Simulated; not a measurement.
# CaAu6: results and run times by method

CaAu6 has 7 atoms, and is taken here with a charge of +1 and with spin multiplicity 2. A run at the HSE06-D4/def2-TZVP level (276 basis functions) needed 25 s, on 4 threads of an Intel Xeon Platinum 8259CL (Cascade Lake), building on an earlier run. Every run below took under a minute.

Neighbour distances: Au–Au 2.61 to 2.95 Å, Ca–Au 2.80 to 3.06 Å. Single points, computed with an electronic-structure code. Settings: def2-TZVP (276 functions); unrestricted; no search from other starts; core potential. Each one ran with 4 threads of an Intel Xeon Platinum 8259CL (Cascade Lake).
- PBE-D4 (started from an earlier run): 15 s; energy −1492.10313 hartree
- HSE06-D4 (started from an earlier run): 25 s; energy −1491.83540 hartree
- PBE0-D4: 35 s; energy −1491.84469 hartree

No ratio to PBE-D4 is drawn for HSE06-D4 or PBE0-D4, because of different settings or a start from an earlier run.

The HSE06-D4 run was launched with `dft run in.yaml --threads 4 --pin off --events-out ev --progress --plain --max-ram 8704MiB`.

Times are wall-clock times, each measured once on a shared host, where other jobs can slow it. The times of the program are those of a development build of December 2026. The results hold for the settings shown, and need not be converged.
